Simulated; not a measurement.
# BiBr at 2 levels of theory: results, times and hardware

The system is a periodic cell of composition BiBr. A relaxation of cell and atoms at the r²SCAN level (16 atoms, 8×4×2 k mesh) finished in 35 min, on 1 thread of an Arm Neoverse V2.

Starting cell: 16 atoms, edges of 4.250, 7.323 and 19.895 Å, angles of 90.2°, 96.1° and 106.8°, 36.81 Å³ per atom. Relaxations of cell and atoms, run with an electronic-structure code. Settings: an 8×4×2 k mesh; no spin polarisation.
- PBE (plane waves to 420 eV with PAW): 4.0 min on 4 threads of an Intel Xeon 6975P-C (Granite Rapids); relaxed volume 40.97 Å³/atom, gap 0.87 eV
- r²SCAN (plane waves to 500 eV with PAW; also fields on a grid): 35 min on 1 thread of an Arm Neoverse V2; relaxed volume 36.97 Å³/atom, gap 0.94 eV

No ratio is drawn from the two times, since the runs differ in hardware and settings.

The r²SCAN run was launched with `dft run input.yaml --threads 1 --pin off --max-ram 3072MiB --backend cpu --events-out ev --progress --plain --runs-dir out`.

Each time is the wall time of a single run on a host shared with other jobs, which makes it rough. The times of the program are those of a development build of December 2026. Gaps are read on the k mesh, which can miss the band edges. Results belong to these settings; their convergence is not shown here.
